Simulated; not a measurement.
# The cost of calculations on TmMnIn

The system is a crystal of composition TmMnIn. A run at the r²SCAN+SOC level (3 atoms, 5×5×6 k mesh) finished in 11 min, on 2 threads of an Intel Xeon at 2.7 GHz.

Cell: 3 atoms, space group P-6m2, edges of 4.748, 4.748 and 3.468 Å, angles of 90°, 90° and 120°, 22.57 Å³ per atom. Single points with forces and stress, computed with an electronic-structure code.
- PBE (plane waves to 420 eV with PAW; 7×7×8 mesh; no spin polarisation): 7.8 s on 2 threads of an Arm Neoverse V1; no gap, pressure −4.6 GPa
- r²SCAN+SOC (plane waves to 500 eV with fully relativistic PAW; 5×5×6 mesh; noncollinear spin; also bands on a path and band characters): 11 min on 2 threads of an Intel Xeon at 2.7 GHz; no gap, pressure 2.0 GPa

No cost ratio is given, since the runs differ in hardware and settings.

The r²SCAN+SOC run was launched with `dft run input.yaml --threads 2 --pin off --max-ram 5632MiB --backend cpu --events-out ev --progress --plain --runs-dir out`.

Times are wall-clock times, each measured once on a shared host, where other jobs can slow it. The times of the program are those of a development build of December 2026. With spin, its times can include a search for a lower state. Some runs may not have reached the lowest state. The results hold for the settings shown, and need not be converged.
